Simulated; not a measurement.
# How long does HSE06 take for Ga26As26Cl?

The system is a supercell of composition Ga26As26Cl with a charge of −1 per cell. A run at the HSE06 level (53 atoms, 1×1×1 shifted k mesh) took 39 s, on one NVIDIA H100 GPU and 2 threads of an AMD EPYC 7R13 (Zen 3), building on an earlier run.

Cell: 53 atoms, edges of 12.017 Å, angles of 60°, 23.15 Å³ per atom. Single points with forces, run with an electronic-structure code. Settings: no spin polarisation. Hardware for each run: one NVIDIA H100 GPU and 2 threads of an AMD EPYC 7R13 (Zen 3).

| Method | Basis | k mesh | Gap (eV) | Largest force (eV/Å) | Wall time | Notes |
| --- | --- | --- | --- | --- | --- | --- |
| PBE | PAW (an earlier set), 420 eV | 2×2×2 shifted | 0.66 | 0.007 | 15 s | started from an earlier run; also populations and analysis of states |
| r²SCAN | PAW (an earlier set), 500 eV | 2×2×2 shifted | 0.94 | 0.402 | 10 s |  |
| HSE06 | PAW (an earlier set), 420 eV | 1×1×1 shifted | – | 0.748 | 39 s | started from an earlier run; also populations and analysis of states |

No ratio to PBE is drawn for r²SCAN or HSE06, since the runs differ in settings. At one k point in this cell, the results of HSE06 may be off.

Times are wall-clock times, each measured once on a shared host, where other jobs can slow it. Other jobs may have used the GPU too. The times of the program are those of a development build of December 2026. Gaps lie between the cell's highest filled and lowest empty level on the k mesh. The results hold for the settings shown, and need not be converged.
